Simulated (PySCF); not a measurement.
# How long does PBE0 take for C8H7F3O?

C8H7F3O (SMILES C=C1C=C(C(F)(F)F)C1=COC) has 19 atoms, and is taken here as neutral and with spin multiplicity 1. An NMR calculation at the PBE0/pcSseg-1 level (239 basis functions) finished in 28 s in PySCF, on 2 threads of an AMD EPYC 7R43 (Zen 3).

Neighbour distances: C–F 1.33 to 1.34 Å, C–O 1.34 to 1.40 Å, C–C 1.33 to 1.50 Å, C–H 1.09 to 1.10 Å. NMR calculations, run with PySCF 2.14.0 (with in-house routines). Settings: density fitting. Each one ran with 2 threads of an AMD EPYC 7R43 (Zen 3).

| Method | Basis | Mean C shielding (ppm) | Mean H shielding (ppm) | HOMO–LUMO gap (eV) | Wall time | Notes |
| --- | --- | --- | --- | --- | --- | --- |
| B97-2 | pcSseg-2 (530 functions) | 56.8 | 26.47 | 4.65 | 1.8 min |  |
| PBE0 | pcSseg-1 (239 functions) | 59.2 | 26.35 | 4.95 | 28 s | also field gradients and a triplet excitation |

No cost ratio is given, since the runs differ in settings.

Each time is the wall time of a single run on a host shared with other jobs, which makes it rough. The results hold for the settings shown, and need not be converged.
